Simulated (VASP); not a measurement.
Wanted: the native input for a VASP 6.6.1 run.

| Quantity | Value |
| --- | --- |
| Task | vibrations by finite differences |
| Functional | r2SCAN |
| Dispersion | rVV10 |
| Potentials or basis | VASP PAW PBE potentials, release 64 (Mo_sv) |
| Cutoff | 520 eV |
| k mesh | 18 × 18 × 18 |
| Occupations | gaussian, width 0.1 eV |
| Spin | no spin polarisation |
| Ions in elastic constants | relaxed |
| Further INCAR settings | ALGO = Normal; EDIFF = 1e-08; IBRION = 6; POTIM = 0.015; NSW = 1; ISIF = 3 |

The structure of Mo lies in POSCAR:

```
Mo                                      
1.0
   -1.5103020517      1.5103020517      1.5103020517
    1.5103020517     -1.5103020517      1.5103020517
    1.5103020517      1.5103020517     -1.5103020517
  Mo            
     1
Direct
     0.0000000000000000    0.0000000000000000    0.0000000000000000
```

The input as run:

INCAR

```
SYSTEM = Mo
PREC = Accurate
ENCUT = 520
EDIFF = 1E-8
ISMEAR = 0
SIGMA = 0.1
LREAL = .False.
LASPH = .True.
NELM = 100
ALGO = Normal
ISIF = 3
LWAVE = .False.
LCHARG = .False.
METAGGA = R2SCAN
LMIXTAU = .True.
LUSE_VDW = .True.
IVDW_NL = 2
BPARAM = 11.95
CPARAM = 0.0093
IBRION = 6
NFREE = 2
POTIM = 0.015
NSW = 1
```

KPOINTS

```
Automatic mesh
0
Gamma
  18 18 18
  0 0 0
```

Potentials or basis: VASP PAW PBE potentials, release 64 (Mo_sv).

The run is started by

```sh
$ cat potpaw_PBE.64/Mo_sv/POTCAR > POTCAR
$ mpirun -np 1 vasp_std > vasp.out
```

Results of the run:

| Item | Value |
| --- | --- |
| Elastic constants C11, C12, C44 | 780, 293, 184 GPa |
| Voigt bulk modulus | 456 GPa |

Pressure term: the cell is under a pressure of 45.0 GPa, the mean of the first three numbers on the first "in kB" line of OUTCAR. By the convention of its IBRION = 6 tables, VASP leaves the pressure out of the nine constants of the upper-left block (C11, C12, …, C33). The slopes of stress against strain, which give the moduli and decide stability, include it. So 45.0 GPa was added to those nine, and the others, such as C44, are unchanged. That makes C11 780 GPa in place of 735, and the Voigt bulk modulus 456 GPa in place of 411.

Caveat: the pressure on the cell as given is tens of GPa; elastic constants of metals need much finer meshes, so these are rough; the PAW data sets were made with another functional, which shifts forces and pressure a little; pairwise dispersion overbinds metals, which lowers pressure and volume.

Run time: 110 min on 1 thread of AMD EPYC 7R13 Processor (Zen 3) (shared host), peak memory 0.51 GiB.
